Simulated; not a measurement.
# GaAlAs2 at 2 levels of theory: results, times and hardware

The system is a periodic cell of composition GaAlAs2. A run at the HSE06 level (64 atoms, 1×1×1 k mesh) needed 25 s, on one NVIDIA GB200 GPU and 8 threads of an Arm Neoverse V2. Every run below took under a minute.

Cell: 64 atoms, space group P1, edges of 11.335 Å, angles of 90°, 22.75 Å³ per atom. Single point with forces, populations and analysis of states, computed with an electronic-structure code. Settings: plane waves to 420 eV with PAW; a 1×1×1 k mesh; no spin polarisation. HSE06 took 25 s on one NVIDIA GB200 GPU and 8 threads of an Arm Neoverse V2. Result: gap 1.94 eV, largest force 0.075 eV/Å.

Starting cell: 64 atoms, space group P1, edges of 11.334 Å, angles of 90°, 22.75 Å³ per atom. Relaxation of the atoms and part of the cell, run with an electronic-structure code. Further output: populations. Settings: plane waves to 420 eV with PAW; a 1×1×1 shifted k mesh; no spin polarisation; symmetry off. PBEsol took 4.3 s on one NVIDIA GB200 GPU and 8 threads of an Arm Neoverse V2. Result: relaxed volume 22.75 Å³/atom, gap 1.67 eV.

The HSE06 run was launched with `dft run in.yaml --threads 8 --pin off --max-ram 118750MiB --runs-dir r --events-out ev --progress --plain --backend cuda --devices 0, --max-vram 170GiB`.

Times are wall-clock times, each measured once on a shared host, where other jobs can slow it. Other jobs may have used the GPU too. The program was a development build of December 2026, and later builds may differ in speed. Gaps are read on the k mesh, which can miss the band edges. The results hold for the settings shown, and need not be converged.
